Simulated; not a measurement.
# CClInO: results and run times by method

CClInO (SMILES [O-][In][C]Cl) has 4 atoms, and is taken here with a charge of −1 and with spin multiplicity 2. A run at the CCSD(T)/def2-SVPD level (102 basis functions) finished in 60 s, on 2 threads of an Intel Xeon Platinum 8259CL (Cascade Lake). Every run below took under five minutes.

Neighbour distances: In–O 1.93 Å, In–C 2.19 Å, C–Cl 1.84 Å. Single points, run with an electronic-structure code. Settings: unrestricted; core potential. Each one ran with 2 threads of an Intel Xeon Platinum 8259CL (Cascade Lake).

| Method | Basis | Energy (hartree) | Correlation energy (hartree) | Wall time | Notes |
| --- | --- | --- | --- | --- | --- |
| PBE0 | def2-TZVPD (179 functions) | −763.36665 | – | 11 s | also forces |
| MP2 | def2-TZVPPD (184 functions) | −762.23002 | −0.84991 | 94 s | 11 frozen orbitals |
| CCSD(T) | def2-SVPD (102 functions) | −761.70293 | −0.61779 | 60 s | 11 frozen orbitals |

No ratio to PBE0/def2-TZVPD is drawn for MP2/def2-TZVPPD or CCSD(T)/def2-SVPD, since the runs differ in settings. ⟨S²⟩ of the unrestricted determinant reaches 1.45, against 0.75 for a pure spin state. The T1 diagnostic reaches 0.057, so coupled cluster is less dependable here than usual.

The CCSD(T)/def2-SVPD run was launched with `dft run input.yaml --threads 2 --pin off --max-ram 4350MiB --events-out events.jsonl --progress --plain --runs-dir runs`.

Times are wall-clock times, each measured once on a shared host, where other jobs can slow it. The times of the program are those of a development build of December 2026. Unless noted, its times include a search for a lower state from other starts. The results hold for the settings shown, and need not be converged.
